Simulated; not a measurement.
# NaVAsO5: results and run times by method

The system is a periodic cell of composition NaVAsO5. A run at the r²SCAN level (32 atoms, 6×4×5 k mesh) took 8.6 min, on 4 threads of an Intel Xeon 6975P-C (Granite Rapids).

Cell: 32 atoms, space group P2_1/c, edges of 6.807, 8.880 and 7.214 Å, angles of 90°, 114.6° and 90°, 12.39 Å³ per atom. Single points with forces, stress, populations and field gradients, computed with an electronic-structure code. Settings: a 6×4×5 k mesh; spin-polarised. Each run used 4 threads of an Intel Xeon 6975P-C (Granite Rapids).

| Method | Basis | Gap (eV) | Pressure (GPa) | Largest force (eV/Å) | Wall time | Notes |
| --- | --- | --- | --- | --- | --- | --- |
| PBE+U | PAW, 420 eV | 1.94 | −0.3 | 0.273 | 9.7 min | U = 3.1 eV on V |
| r²SCAN | PAW, 500 eV | 1.07 | −6.6 | 0.645 | 8.6 min |  |

No ratio is drawn from the two times, since the runs differ in settings.

The r²SCAN run was launched with `dft run input.yaml --threads 4 --pin off --max-ram 8192MiB --backend cpu --events-out ev --progress --plain --runs-dir out`.

Times are wall-clock times, each measured once on a shared host, where other jobs can slow it. The times of the program are those of a development build of December 2026. With spin, its times can include a search for a lower state. Gaps are read on the k mesh, which can miss the band edges. Results belong to these settings; their convergence is not shown here.
